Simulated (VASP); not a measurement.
# How long does r²SCAN take for WSi4?

The system is a crystal of composition WSi4. A run at the r²SCAN level (5 atoms, 8×8×8 k mesh) finished in 4.7 min in VASP, with 1 MPI rank on an Intel Xeon. Every run below took under five minutes.

Cell: 5 atoms, space group I-42m, edges of 4.770 Å, angles of 114.7°, 114.7° and 99.4°, 16.34 Å³ per atom. Single points with forces and stress, run with VASP 6.6.1. Settings: an 8×8×8 k mesh; no spin polarisation.
- PBE (plane waves to 520 eV with PAW (Si, W_sv)): 75 s with 1 MPI rank on an Intel Xeon Platinum 8488C (Sapphire Rapids); no gap, pressure 0.0 GPa, largest force 0.011 eV/Å
- r²SCAN (plane waves to 550 eV with PAW (Si, W_sv)): 4.7 min with 1 MPI rank on an Intel Xeon; no gap, pressure −1.9 GPa, largest force 0.081 eV/Å

No cost ratio is given, since the runs differ in hardware and settings. The time of r²SCAN includes a first step with PBE, which took 68 s. A busy host probably lengthened the run of PBE.

Each step of the r²SCAN run was launched with `mpirun -np 1 vasp_std > vasp.out`.

Times are wall-clock times, each measured once on a host shared with other jobs, which makes it rough. Results belong to these settings; their convergence is not shown here.
